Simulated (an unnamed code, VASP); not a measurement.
# Cu2B3 at 2 levels of theory: results, times and hardware

The system is a crystal of composition Cu2B3. A relaxation of cell and atoms at the r²SCAN level (5 atoms, 12×12×6 k mesh) needed 77 s in the unnamed code, on 1 thread of an Intel Xeon Platinum 8259CL (Cascade Lake).

Starting cell: 5 atoms, space group P-3m1, edges of 2.832, 2.832 and 6.624 Å, angles of 90°, 90° and 120°, 9.20 Å³ per atom. Relaxation of cell and atoms, run with the unnamed code. Settings: plane waves to 500 eV with PAW; a 12×12×6 k mesh; no spin polarisation. r²SCAN took 77 s on 1 thread of an Intel Xeon Platinum 8259CL (Cascade Lake). Result: relaxed volume 9.20 Å³/atom, no gap.

Starting cell: 5 atoms, space group P-3m1, edges of 2.833, 2.833 and 6.705 Å, angles of 90°, 90° and 120°, 9.32 Å³ per atom. Relaxation of cell and atoms, computed with VASP 6.6.1. Settings: plane waves to 600 eV with PAW (B, Cu); an 18×18×6 k mesh; no spin polarisation; PBE, with 1 MPI rank on an Intel Xeon. Result: relaxed volume 9.39 Å³/atom, no gap.

The r²SCAN run was launched with `dft run input.yaml --threads 1 --pin off --max-ram 2560MiB --backend cpu --events-out ev --progress --plain --runs-dir out`.

Times are wall-clock times, each measured once on a shared host, where other jobs can slow it. The times of the unnamed code are those of a development build of December 2026. The results hold for the settings shown, and need not be converged.
